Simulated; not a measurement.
How long does HSE06 take for SnSi6O16?

The system is a supercell of composition SnSi6O16 with a charge of −4 per cell. A run at the HSE06 level (23 atoms, 1×1×1 shifted k mesh) took 12 s, on 8 threads of an Arm Neoverse V1.

Cell: 23 atoms, edges of 8.726, 8.726 and 7.186 Å, angles of 65.7°, 65.7° and 48.6°, 15.93 Å³ per atom. Single points with forces, computed with an electronic-structure code. Settings: no spin polarisation. Each run used 8 threads of an Arm Neoverse V1.

Method  Basis                         k mesh         Gap (eV)  Largest force (eV/Å)  Wall time
LDA     PAW (an earlier set), 420 eV  1×1×1 shifted  1.97      0.653                 1.6 s
PBE     PAW (an earlier set), 420 eV  2×2×2 shifted  2.09      0.067                 3.5 s
r²SCAN  PAW (an earlier set), 500 eV  1×1×1 shifted  2.59      0.595                 2.8 s
HSE06   PAW (an earlier set), 420 eV  1×1×1 shifted  3.79      0.830                 12 s

At the same numerical settings on the same kind of machine, HSE06 took about 7.5 times as long as LDA. No ratio to LDA is drawn for r²SCAN, since the runs differ in settings. From LDA to HSE06 the gap goes from 1.97 to 3.79 eV.

The HSE06 run was launched with:
    dft run input.yaml --threads 8 --pin off --max-ram 19783MiB --backend cpu --events-out ev --progress --plain --runs-dir out

Times are wall-clock times, each measured once on a shared host, where other jobs can slow it. The program was a development build of December 2026, and later builds may differ in speed. Gaps lie between the cell's highest filled and lowest empty level on the k mesh. The 1×1×1 mesh is coarse, and a denser one would cost more. Results belong to these settings; their convergence is not shown here.
